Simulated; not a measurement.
# The cost of calculations on W3O5

W3O5 has 8 atoms, and is taken here as neutral and with spin multiplicity 5, which need not be its ground state. A run at the MP2/def2-TZVP level (275 basis functions) needed 9.5 s, on 4 threads of an AMD EPYC 9R45 (Zen 5), building on an earlier run. Every run below took under a minute.

Neighbour distances: W–W 2.65 to 3.03 Å, W–O 1.71 to 1.96 Å. Single points, run with an electronic-structure code. Settings: def2-TZVP (275 functions); unrestricted; no search from other starts; core potential; started from an earlier run. Hardware for each run: 4 threads of an AMD EPYC 9R45 (Zen 5).

| Method | Energy (hartree) | Correlation energy (hartree) | Wall time | Notes |
| --- | --- | --- | --- | --- |
| LDA | −574.92350 | – | 2.5 s |  |
| PBE-D4 | −577.63210 | – | 3.8 s |  |
| B97M-V | −577.70939 | – | 13 s |  |
| r²SCAN-D4 | −577.79550 | – | 9.5 s |  |
| PBE0-D4 | −577.40182 | – | 12 s |  |
| MP2 | −576.16765 | −2.33337 | 9.5 s | 5 frozen orbitals |

No ratio to PBE-D4 is drawn for the higher levels, because of a start from an earlier run. ⟨S²⟩ of the unrestricted determinant reaches 6.81, against 6.00 for a pure spin state.

The MP2 run was launched with `dft run in.yaml --threads 4 --pin off --events-out ev --progress --plain --max-ram 4787MiB`.

Times are wall-clock times, each measured once on a host shared with other jobs, which makes it rough. The times of the program are those of a development build of December 2026. Results belong to these settings; their convergence is not shown here.
